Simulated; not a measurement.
# The cost of calculations on Si2H7F

Si2H7F has 10 atoms, and is taken here as neutral and with spin multiplicity 1. A run at the CCSD(T)/def2-TZVPP level (213 basis functions) took 34 s, on 4 threads of an Arm Neoverse V1. Every run below took under a minute.

Neighbour distances: Si–Si 2.34 Å, Si–H 1.48 to 1.50 Å, F–H 0.93 Å. No bond of normal length joins Si2H6 and HF, which come within 1.74 Å. The geometry need not be a minimum. Single points, run with an electronic-structure code. Each one ran with 4 threads of an Arm Neoverse V1.

| Method | Basis | Energy (hartree) | Correlation energy (hartree) | HOMO–LUMO gap (eV) | Wall time | Notes |
| --- | --- | --- | --- | --- | --- | --- |
| BLYP-D4 | def2-TZVPP (213 functions) | −683.06727 | – | – | 1.2 s |  |
| PBE-D4 | def2-TZVPP (213 functions) | −682.67729 | – | – | 1.1 s |  |
| B97M-V | def2-TZVPP (213 functions) | −682.89782 | – | – | 4.8 s |  |
| r²SCAN-D4 | def2-TZVPP (213 functions) | −682.98415 | – | – | 2.3 s |  |
| HF | STO-3G (30 functions) | −673.26052 | – | – | 0.10 s |  |
| B3LYP-D4 | def2-TZVPP (213 functions) | −683.14829 | – | – | 1.4 s |  |
| PBE0-D4 | def2-TZVPP (213 functions) | −682.74143 | – | 8.62 | 1.6 s |  |
| ωB97M-V | def2-TZVPP (213 functions) | −682.98703 | – | – | 4.4 s |  |
| B2PLYP | def2-TZVPP (213 functions) | −682.77969 | – | – | 2.8 s | 11 frozen orbitals |
| MP2 | def2-QZVPP (407 functions) | −682.03699 | −0.58473 | – | 10 s | 11 frozen orbitals |
| RPA@PBE | def2-TZVPP (213 functions) | −682.35019 | −0.96725 | – | 2.8 s | 11 frozen orbitals |
| CCSD(T) | def2-TZVPP (213 functions) | −682.03753 | −0.60811 | – | 34 s | 11 frozen orbitals |

On like hardware and at like settings, B2PLYP/def2-TZVPP took about 2.4 times as long as PBE-D4/def2-TZVPP, RPA@PBE/def2-TZVPP about 2.4 times and CCSD(T)/def2-TZVPP about 30 times. No ratio to PBE-D4/def2-TZVPP is drawn for MP2/def2-QZVPP, since the runs differ in settings.

The CCSD(T)/def2-TZVPP run was launched with `dft run in.yaml --threads 4 --pin off --events-out ev --progress --plain --max-ram 9574MiB`.

Each time is the wall time of a single run on a host shared with other jobs, which makes it rough. The times of the program are those of a development build of December 2026. Unless noted, its times include a search for a lower state from other starts. Results belong to these settings; their convergence is not shown here.
